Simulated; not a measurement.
# How long does PBE0 take for C2CuF3O?

C2CuF3O has 7 atoms, and is taken here as neutral and with spin multiplicity 3, which need not be its ground state. A run at the PBE0-D4/def2-TZVP level (231 basis functions) finished in 54 s, on 4 threads of an AMD EPYC 7B13 (Zen 3). Every run below took under a minute.

Neighbour distances: Cu–C 1.84 to 1.97 Å, C–F 1.36 Å, C–O 1.13 Å. Single points, computed with an electronic-structure code. Settings: def2-TZVP (231 functions); unrestricted; no search from other starts. Hardware for each run: 4 threads of an AMD EPYC 7B13 (Zen 3).
- PBE-D4 (started from an earlier run): 9.5 s; energy −2090.90463 hartree
- r²SCAN-D4 (started from an earlier run): 26 s; energy −2091.37768 hartree
- PBE0-D4: 54 s; energy −2090.88011 hartree

No ratio to PBE-D4 is drawn for r²SCAN-D4 or PBE0-D4, because of different settings or a start from an earlier run.

The PBE0-D4 run was launched with `dft run in.yaml --threads 4 --pin off --events-out ev --progress --plain --max-ram 4787MiB`.

Each time is the wall time of a single run on a host shared with other jobs, which makes it rough. The times of the program are those of a development build of December 2026. Results belong to these settings; their convergence is not shown here.
